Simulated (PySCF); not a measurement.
C6H12P2: results and run times by method

C6H12P2 (SMILES CP(C)P1C=CCC1) has 20 atoms, and is taken here as neutral and with spin multiplicity 1. An NMR calculation at the PBE0/pcSseg-1 level (210 basis functions) took 55 s in PySCF, on 1 thread of an Arm Neoverse N1. Every run below took under five minutes.

Neighbour distances: P–P 2.24 Å, C–P 1.83 to 1.87 Å, C–C 1.34 to 1.53 Å, C–H 1.09 to 1.11 Å. NMR calculations, computed with PySCF 2.14.0 (with in-house routines). Settings: pcSseg-1 (210 functions); density fitting. Hardware for each run: 1 thread of an Arm Neoverse N1.

Method   Mean C shielding (ppm)  Mean H shielding (ppm)  HOMO–LUMO gap (eV)  Wall time  Notes
PBE0     120.5                   28.84                   5.61                55 s       continuum solvent, water
ωB97X-D  120.8                   29.14                   8.97                73 s

No ratio is drawn from the two times, since the runs differ in settings.

Times are wall-clock times, each measured once on a host shared with other jobs, which makes it rough. Results belong to these settings; their convergence is not shown here.
